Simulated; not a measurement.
# The cost of calculations on YAl3C3

The system is a crystal of composition YAl3C3. A relaxation of cell and atoms at the r²SCAN level (14 atoms, 12×12×2 k mesh) took 1.9 min, on 1 thread of an Arm Neoverse V1. Every run below took under five minutes.

Starting cell: 14 atoms, space group P6_3/mmc, edges of 3.417, 3.417 and 17.266 Å, angles of 90°, 90° and 120°, 12.47 Å³ per atom. Relaxations of cell and atoms, run with an electronic-structure code. Settings: no spin polarisation.
- PBE (plane waves to 420 eV with PAW; 12×12×4 mesh): 2.1 min on 1 thread of an Intel Xeon 6975P-C (Granite Rapids); relaxed volume 12.64 Å³/atom, no gap
- r²SCAN (plane waves to 500 eV with PAW; 12×12×2 mesh): 1.9 min on 1 thread of an Arm Neoverse V1; relaxed volume 12.50 Å³/atom, gap 0.22 eV

No ratio is drawn from the two times, since the runs differ in hardware and settings.

The r²SCAN run was launched with `dft run input.yaml --threads 1 --pin off --max-ram 2560MiB --backend cpu --events-out ev --progress --plain --runs-dir out`.

Times are wall-clock times, each measured once on a shared host, where other jobs can slow it. The program was a development build of December 2026, and later builds may differ in speed. Gaps are read on the k mesh, which can miss the band edges. The results hold for the settings shown, and need not be converged.
